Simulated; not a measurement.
Timings for W3Se5S: PBEsol and r²SCAN

The system is a crystal of composition W3Se5S. A relaxation of cell and atoms at the r²SCAN level (9 atoms, 6×6×4 k mesh) needed 6.0 min, on 2 threads of an Arm Neoverse V2. Every run below took under ten minutes.

Starting cell: 9 atoms, space group Cm, edges of 5.705, 5.705 and 7.098 Å, angles of 82.3°, 74.5° and 60°, 21.42 Å³ per atom. Relaxation of cell and atoms, run with an electronic-structure code. Settings: plane waves to 500 eV with PAW; a 6×6×4 k mesh; no spin polarisation. r²SCAN took 6.0 min on 2 threads of an Arm Neoverse V2. Result: relaxed volume 21.43 Å³/atom, gap 1.31 eV.

Starting cell: 9 atoms, space group Cm, edges of 5.632, 5.632 and 6.875 Å, angles of 82.2°, 74.2° and 60°, 20.19 Å³ per atom. Relaxation of cell and atoms, computed with an electronic-structure code. Settings: plane waves to 420 eV with PAW; a 6×6×4 k mesh; no spin polarisation. PBEsol took 3.0 min on 2 threads of an Intel Xeon Platinum 8488C (Sapphire Rapids). Result: relaxed volume 20.21 Å³/atom, gap 1.03 eV.

The r²SCAN run was launched with:
    dft run input.yaml --threads 2 --pin off --max-ram 5120MiB --backend cpu --events-out ev --progress --plain --runs-dir out

Each time is the wall time of a single run on a shared host, where other jobs can slow it. The times of the program are those of a development build of December 2026. Gaps are read on the k mesh, which can miss the band edges. Results belong to these settings; their convergence is not shown here.
